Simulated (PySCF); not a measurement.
# C5H5F3O at 3 levels of theory: results, times and hardware

C5H5F3O (SMILES C=COC(F)=CC(F)F) has 14 atoms, and is taken here as neutral and with spin multiplicity 1. An NMR calculation at the PBE0/pcSseg-1 level (178 basis functions) took 34 s in PySCF, on 1 thread of an Arm Neoverse N1. Every run below took under a minute.

Neighbour distances: C–F 1.34 to 1.36 Å, C–O 1.32 to 1.38 Å, C–C 1.32 to 1.49 Å, C–H 1.07 to 1.10 Å. NMR calculations, run with PySCF 2.14.0 (with in-house routines). Settings: density fitting. Each run used 1 thread of an Arm Neoverse N1.

| Method | Basis | Mean C shielding (ppm) | Mean H shielding (ppm) | HOMO–LUMO gap (eV) | Wall time | Notes |
| --- | --- | --- | --- | --- | --- | --- |
| PBE | 6-31G (91 functions) | 82.2 | 27.10 | 4.53 | 23 s |  |
| B97-2 | IGLO-II (228 functions) | 67.9 | 26.57 | 6.34 | 41 s |  |
| PBE0 | pcSseg-1 (178 functions) | 62.8 | 25.92 | 6.69 | 34 s | also field gradients |

No ratio to PBE/6-31G is drawn for B97-2/IGLO-II or PBE0/pcSseg-1, since the runs differ in settings.

Times are wall-clock times, each measured once on a shared host, where other jobs can slow it. Results belong to these settings; their convergence is not shown here.
